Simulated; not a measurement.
# The cost of calculations on Si32Cl

The system is a supercell of composition Si32Cl. A run at the HSE06 level (33 atoms, 1×1×1 shifted k mesh) finished in 25 s, on 8 threads of an Intel Xeon 6975P-C (Granite Rapids), building on an earlier run.

Cell: 33 atoms, edges of 9.474 Å, angles of 109.5°, 19.84 Å³ per atom. Single points with forces, run with an electronic-structure code. Settings: a 1×1×1 shifted k mesh; spin-polarised; total moment held. Hardware for each run: 8 threads of an Intel Xeon 6975P-C (Granite Rapids).

| Method | Basis | Gap (eV) | Largest force (eV/Å) | Net moment (μB) | Wall time | Notes |
| --- | --- | --- | --- | --- | --- | --- |
| PBE | PAW (an earlier set), 550 eV | 0.16 | 0.029 | 1.00 | 4.7 s |  |
| r²SCAN | PAW (an earlier set), 500 eV | 0.24 | 0.189 | 1.00 | 7.2 s |  |
| HSE06 | PAW (an earlier set), 420 eV | – | 0.282 | – | 25 s | started from an earlier run; also populations, field gradients and analysis of states |

No ratio to PBE is drawn for r²SCAN or HSE06, since the runs differ in settings. At one k point in this cell, the results of HSE06 may be off.

The HSE06 run was launched with `dft run input.yaml --threads 8 --pin off --max-ram 18841MiB --backend cpu --events-out ev --progress --plain --runs-dir out`.

Times are wall-clock times, each measured once on a host shared with other jobs, which makes it rough. The program was a development build of December 2026, and later builds may differ in speed. With spin, its times can include a search for a lower state. Gaps lie between the cell's highest filled and lowest empty level on the k mesh. The 1×1×1 mesh is coarse, and a denser one would cost more. The results hold for the settings shown, and need not be converged.
